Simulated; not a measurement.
# BSiH4S at 2 levels of theory: results, times and hardware

BSiH4S has 7 atoms, and is taken here with a charge of +1 and with spin multiplicity 1. A run at the CCSD(T)/def2-TZVP level (129 basis functions) took 20 s, on 1 thread of an Intel Xeon at 2.5 GHz (Skylake/Cascade Lake).

Neighbour distances include: Si–S 2.12 Å, B–S 1.74 Å, B–Si 2.18 Å, Si–H 1.48 to 1.69 Å. Single points, computed with an electronic-structure code. Hardware for each run: 1 thread of an Intel Xeon at 2.5 GHz (Skylake/Cascade Lake).
- PBE0 (def2-TZVPD, 162 functions; also forces): 12 s; energy −714.39052 hartree, HOMO–LUMO gap 6.79 eV
- CCSD(T) (def2-TZVP, 129 functions; 11 frozen orbitals): 20 s; energy −713.68320 hartree, correlation energy −0.43415 hartree

No ratio is drawn from the two times, since the runs differ in settings.

The CCSD(T)/def2-TZVP run was launched with `dft run input.yaml --threads 1 --pin off --max-ram 2610MiB --events-out events.jsonl --progress --plain --runs-dir runs`.

Each time is the wall time of a single run on a host shared with other jobs, which makes it rough. The program was a development build of December 2026, and later builds may differ in speed. Unless noted, its times include a search for a lower state from other starts. The results hold for the settings shown, and need not be converged.
